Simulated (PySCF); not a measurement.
# Timings for C6H9N3O: PBE and PBE0

C6H9N3O (SMILES CC(=O)c1nn(C)nc1C) has 19 atoms, and is taken here as neutral and with spin multiplicity 1. An NMR calculation at the PBE0/pcSseg-1 level (215 basis functions) took 28 s in PySCF, on 1 thread of an Intel Xeon 6975P-C (Granite Rapids). Every run below took under a minute.

Neighbour distances include: C–O 1.21 Å, N–N 1.30 to 1.32 Å, C–N 1.33 to 1.44 Å, C–C 1.42 to 1.50 Å. NMR calculations, run with PySCF 2.14.0 (with in-house routines). Settings: pcSseg-1 (215 functions); density fitting. Each one ran with 1 thread of an Intel Xeon 6975P-C (Granite Rapids).
- PBE: 39 s; mean C shielding 84.5 ppm, mean H shielding 28.21 ppm, HOMO–LUMO gap 3.44 eV
- PBE0 (continuum solvent, tetrahydrofuran): 28 s; mean C shielding 86.9 ppm, mean H shielding 28.11 ppm, HOMO–LUMO gap 6.16 eV

No ratio is drawn from the two times, since the runs differ in settings.

Each time is the wall time of a single run on a shared host, where other jobs can slow it. The results hold for the settings shown, and need not be converged.
